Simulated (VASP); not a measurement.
SiH10O4F6: results and run times by method

The system is a periodic cell of composition SiH10O4F6. A run at the r²SCAN level (42 atoms, 4×3×4 k mesh) needed 7.1 min in VASP, on one NVIDIA H100 GPU and 4 MPI ranks on an AMD EPYC 7R13 (Zen 3). Every run below took under ten minutes.

Cell: 42 atoms, space group P2_1/c, edges of 5.937, 9.801 and 6.446 Å, angles of 90°, 104.5° and 90°, 8.65 Å³ per atom. Single points with forces, stress and field gradients, run with VASP 6.6.1. Settings: a 4×3×4 k mesh; no spin polarisation.

Method  Basis                      Gap (eV)  Pressure (GPa)  Largest force (eV/Å)  Wall time  Hardware
PBE     PAW (F, H, O, Si), 520 eV  6.78      4.3             0.451                 5.2 min    4 MPI ranks, Intel Xeon Platinum 8488C (Sapphire Rapids)
r²SCAN  PAW (F, H, O, Si), 580 eV  7.44      0.0             0.014                 7.1 min    1 × NVIDIA H100 + 4 MPI ranks, AMD EPYC 7R13 (Zen 3)

No ratio is drawn from the two times, since the runs differ in hardware and settings. The time of r²SCAN includes a first step with PBE, which took 3.5 min. A busy host probably lengthened the run of r²SCAN.

Each step of the r²SCAN run was launched with:
    mpirun -np 4 vasp_std > vasp.out

Each time is the wall time of a single run on a shared host, where other jobs can slow it. Other jobs may have used the GPU too. Gaps are read on the k mesh, which can miss the band edges. Results belong to these settings; their convergence is not shown here.
